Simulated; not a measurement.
# The cost of calculations on BSi2H6OF

BSi2H6OF (SMILES FB([SiH3])O[SiH3]) has 11 atoms, and is taken here as neutral and with spin multiplicity 1. A run at the CCSD(T)/def2-SVP level (108 basis functions) took 8.7 s, on 2 threads of an Intel Xeon Platinum 8259CL (Cascade Lake).

Neighbour distances include: Si–O 1.69 Å, B–Si 2.04 Å, B–F 1.34 Å, B–O 1.35 Å. Single points, run with an electronic-structure code. Each one ran with 2 threads of an Intel Xeon Platinum 8259CL (Cascade Lake).

| Method | Basis | Energy (hartree) | Correlation energy (hartree) | HOMO–LUMO gap (eV) | Dipole (D) | Wall time | Notes |
| --- | --- | --- | --- | --- | --- | --- | --- |
| PBE0 | def2-TZVPD (257 functions) | −782.28243 | – | 7.77 | 1.34 | 11 s | also forces |
| MP2 | def2-TZVPP (261 functions) | −781.42762 | −0.82659 | – | – | 7.2 s | 13 frozen orbitals |
| CCSD(T) | def2-SVP (108 functions) | −780.86036 | −0.71706 | – | – | 8.7 s | 13 frozen orbitals |

No ratio to PBE0/def2-TZVPD is drawn for MP2/def2-TZVPP or CCSD(T)/def2-SVP, since the runs differ in settings.

Another geometry was used too. Neighbour distances include: Si–O 1.63 Å, B–Si 1.98 Å, B–F 1.35 Å, B–O 1.32 Å. Single point, run with an electronic-structure code. Settings: def2-SVP (108 functions); no search from other starts. r²SCAN-D4 took 1.8 s on 2 threads of an Intel Xeon Platinum 8259CL (Cascade Lake). Result: energy −782.13667 hartree, HOMO–LUMO gap 6.23 eV.

The CCSD(T)/def2-SVP run was launched with `dft run input.yaml --threads 2 --pin off --max-ram 4350MiB --events-out events.jsonl --progress --plain --runs-dir runs`.

Each time is the wall time of a single run on a shared host, where other jobs can slow it. The program was a development build of December 2026, and later builds may differ in speed. Unless noted, its times include a search for a lower state from other starts. Results belong to these settings; their convergence is not shown here.
